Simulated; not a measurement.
# How long does CCSD(T) take for CH8N2Si3?

CH8N2Si3 (SMILES N#C[SiH2][SiH](N)[SiH3]) has 14 atoms, and is taken here as neutral and with spin multiplicity 1. A run at the CCSD(T)/def2-SVP level (136 basis functions) finished in 17 s, on 2 threads of an Intel Xeon Platinum 8375C (Ice Lake). Every run below took under a minute.

Neighbour distances include: Si–Si 2.36 Å, Si–N 1.74 Å, Si–C 1.86 Å, C–N 1.17 Å. Single points, computed with an electronic-structure code. Each one ran with 2 threads of an Intel Xeon Platinum 8375C (Ice Lake).
- MP2 (def2-TZVPP, 331 functions; 18 frozen orbitals): 12 s; energy −1019.26118 hartree, correlation energy −0.92236 hartree
- CCSD(T) (def2-SVP, 136 functions; 18 frozen orbitals): 17 s; energy −1018.69252 hartree, correlation energy −0.84367 hartree

No ratio is drawn from the two times, since the runs differ in settings.

Another geometry was used too. Neighbour distances include: Si–Si 2.32 to 2.33 Å, Si–N 1.74 Å, Si–C 1.87 Å, C–N 1.15 Å. Single point, run with an electronic-structure code. Settings: def2-SVP (136 functions); no search from other starts. r²SCAN-D4 took 2.1 s on 2 threads of an Intel Xeon Platinum 8375C (Ice Lake). Result: energy −1020.34586 hartree, HOMO–LUMO gap 4.56 eV.

The CCSD(T)/def2-SVP run was launched with `dft run input.yaml --threads 2 --pin off --max-ram 5220MiB --events-out events.jsonl --progress --plain --runs-dir runs`.

Times are wall-clock times, each measured once on a shared host, where other jobs can slow it. The times of the program are those of a development build of December 2026. Unless noted, its times include a search for a lower state from other starts. The results hold for the settings shown, and need not be converged.
